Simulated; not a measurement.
# SrHf2O5 at 2 levels of theory: results, times and hardware

The system is a crystal of composition SrHf2O5. A run at the r²SCAN level (8 atoms, 6×6×6 k mesh) took 15 s, on 1 thread of an AMD EPYC 9R45 (Zen 5).

Cell: 8 atoms, space group Cmmm, edges of 6.999, 6.999 and 4.098 Å, angles of 90°, 90° and 145.9°, 14.06 Å³ per atom. Single points with forces and stress, computed with an electronic-structure code. Settings: a 6×6×6 k mesh; no spin polarisation. Hardware for each run: 1 thread of an AMD EPYC 9R45 (Zen 5).
- PBE (plane waves to 420 eV with PAW; also bands on a path, DOS, Bader charges, populations and fields on a grid): 75 s; gap 3.36 eV, pressure 0.0 GPa, largest force 0.002 eV/Å
- r²SCAN (plane waves to 500 eV with PAW): 15 s; gap 3.88 eV, pressure −4.1 GPa, largest force 0.059 eV/Å

No ratio is drawn from the two times, since the runs differ in settings.

The r²SCAN run was launched with `dft run input.yaml --threads 1 --pin off --max-ram 2560MiB --backend cpu --events-out ev --progress --plain --runs-dir out`.

Each time is the wall time of a single run on a shared host, where other jobs can slow it. The times of the program are those of a development build of December 2026. Gaps are read on the k mesh, which can miss the band edges. The results hold for the settings shown, and need not be converged.
